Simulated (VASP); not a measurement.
# What LDA and r²SCAN cost for Al3P3F

The system is a slab of composition Al3P3F. A run at the r²SCAN level (7 atoms, 9×9×1 k mesh) needed 45 min in VASP, with 1 MPI rank on an AMD EPYC 7R13 (Zen 3).

Cell: 7 atoms, edges of 3.874, 3.874 and 26.117 Å, angles of 90°, 90° and 120°. Single point with forces, stress and populations, computed with VASP 6.6.1. Settings: plane waves to 580 eV with PAW (Al, F, P); a 9×9×1 k mesh; spin-polarised. r²SCAN took 45 min with 1 MPI rank on an AMD EPYC 7R13 (Zen 3). Result: gap 0.12 eV, largest force 0.704 eV/Å, net moment 1.00 μB.

The forces show that the atoms are well away from equilibrium. The time of r²SCAN includes a first step with PBE, which took 14 min. A busy host probably lengthened the run of r²SCAN.

Another structure of this composition: 7 atoms, edges of 3.874, 3.874 and 25.848 Å, angles of 90°. Single point with forces, stress, populations and fields on a grid, run with VASP 6.6.1. Settings: plane waves to 520 eV with PAW (Al, F, P); a 7×7×1 k mesh; spin-polarised. LDA took 6.4 min with 1 MPI rank on an Intel Xeon Platinum 8559C (Emerald Rapids). Result: no gap, largest force 1.097 eV/Å, net moment 0.24 μB.

The forces show that the atoms are well away from equilibrium.

Each step of the r²SCAN run was launched with `mpirun -np 1 vasp_std > vasp.out`.

Times are wall-clock times, each measured once on a host shared with other jobs, which makes it rough. Gaps lie between the cell's highest filled and lowest empty level on the k mesh. Results belong to these settings; their convergence is not shown here.
